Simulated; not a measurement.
The cost of calculations on W17AlS36

The system is a supercell of composition W17AlS36 with a charge of −1 per cell. A run at the HSE06 level (54 atoms, 1×1×1 shifted k mesh) took 23 s, on one NVIDIA H100 GPU and 2 threads of an AMD EPYC 7R13 (Zen 3), building on an earlier run. Every run below took under a minute.

Cell: 54 atoms, edges of 9.381, 9.381 and 12.165 Å, angles of 90°, 90° and 120°, 17.17 Å³ per atom. Single points with forces, computed with an electronic-structure code. Settings: a 1×1×1 shifted k mesh; no spin polarisation. Each run used one NVIDIA H100 GPU and 2 threads of an AMD EPYC 7R13 (Zen 3).

Method  Basis                         Gap (eV)  Largest force (eV/Å)  Wall time  Notes
PBE     PAW (an earlier set), 550 eV  0.34      0.015                 2.6 s
r²SCAN  PAW (an earlier set), 500 eV  0.40      0.310                 5.4 s
HSE06   PAW (an earlier set), 420 eV  –         0.537                 23 s       started from an earlier run; also populations and analysis of states

No ratio to PBE is drawn for r²SCAN or HSE06, since the runs differ in settings. At one k point in this cell, the results of HSE06 may be off.

Each time is the wall time of a single run on a shared host, where other jobs can slow it. Other jobs may have used the GPU too. The times of the program are those of a development build of December 2026. Gaps lie between the cell's highest filled and lowest empty level on the k mesh. The 1×1×1 mesh is coarse, and a denser one would cost more. Results belong to these settings; their convergence is not shown here.
